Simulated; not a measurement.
# How long does r²SCAN take for CH3AlFLiO?

CH3AlFLiO has 8 atoms, and is taken here as neutral and with spin multiplicity 1. A run at the r²SCAN-D4/def2-SVP level (84 basis functions) took 1.3 s, on 2 threads of an Arm Neoverse V2. Every run below took under ten seconds.

Neighbour distances include: Al–F 1.67 Å, Li–Al 2.48 Å, C–O 1.19 Å, Li–O 1.85 Å. No bond of normal length joins CHAlFLiO, H and H, which come within 0.82 Å. Single points, computed with an electronic-structure code. Each one ran with 2 threads of an Arm Neoverse V2.

| Method | Basis | Energy (hartree) | Wall time | Notes |
| --- | --- | --- | --- | --- |
| r²SCAN-D4 | def2-SVP (84 functions) | −464.50865 | 1.3 s | no search from other starts |
| HF | STO-3G (32 functions) | −457.28600 | 0.12 s |  |

No cost ratio is given, since the runs differ in settings.

The r²SCAN-D4/def2-SVP run was launched with `dft run input.yaml --threads 2 --pin off --max-ram 4350MiB --events-out events.jsonl --progress --plain --runs-dir runs`.

Each time is the wall time of a single run on a shared host, where other jobs can slow it. The program was a development build of December 2026, and later builds may differ in speed. Unless noted, its times include a search for a lower state from other starts. Results belong to these settings; their convergence is not shown here.
